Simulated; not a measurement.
# CH3Cl2In: results and run times by method

CH3Cl2In has 7 atoms, and is taken here as neutral and with spin multiplicity 3, which need not be its ground state. A run at the PBE0-D4/def2-TZVP level (173 basis functions) finished in 4.2 s, on 4 threads of an Arm Neoverse V2.

Neighbour distances: In–Cl 2.35 Å, In–C 2.14 Å, C–H 1.10 Å. Single points, run with an electronic-structure code. Settings: def2-TZVP (173 functions); unrestricted; no search from other starts; core potential. Each one ran with 4 threads of an Arm Neoverse V2.
- PBE-D4 (started from an earlier run): 2.5 s; energy −1150.01084 hartree
- r²SCAN-D4 (started from an earlier run): 6.5 s; energy −1150.41922 hartree
- PBE0-D4: 4.2 s; energy −1150.07559 hartree

No ratio to PBE-D4 is drawn for r²SCAN-D4 or PBE0-D4, because of different settings or a start from an earlier run.

The PBE0-D4 run was launched with `dft run in.yaml --threads 4 --pin off --events-out ev --progress --plain --max-ram 3916MiB`.

Times are wall-clock times, each measured once on a host shared with other jobs, which makes it rough. The program was a development build of December 2026, and later builds may differ in speed. Results belong to these settings; their convergence is not shown here.
